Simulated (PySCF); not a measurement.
# What PBE and PBE0 cost for C3H4BrNO2Si

C3H4BrNO2Si (SMILES N#CCC(=O)O[SiH2]Br) has 12 atoms, and is taken here as neutral and with spin multiplicity 1. An NMR calculation at the PBE0/pcSseg-1 level (187 basis functions) took 57 s in PySCF, on 1 thread of an Arm Neoverse N1. Every run below took under five minutes.

Neighbour distances include: Si–Br 2.18 Å, Si–O 1.66 Å, C–O 1.20 to 1.32 Å, C–N 1.14 Å. NMR calculations with field gradients, computed with PySCF 2.14.0 (with in-house routines). Settings: pcSseg-1 (187 functions); density fitting. Each run used 1 thread of an Arm Neoverse N1.

| Method | Mean C shielding (ppm) | Mean H shielding (ppm) | HOMO–LUMO gap (eV) | Wall time | Notes |
| --- | --- | --- | --- | --- | --- |
| B97-D | 79.6 | 27.06 | 5.32 | 36 s | continuum solvent, dichloromethane |
| PBE | 80.3 | 26.97 | 5.14 | 68 s | also fields on a grid |
| PBE0 | 82.2 | 27.18 | 7.75 | 57 s | also fields on a grid |

No ratio to PBE is drawn for PBE0, since the runs differ in settings.

Times are wall-clock times, each measured once on a shared host, where other jobs can slow it. The results hold for the settings shown, and need not be converged.
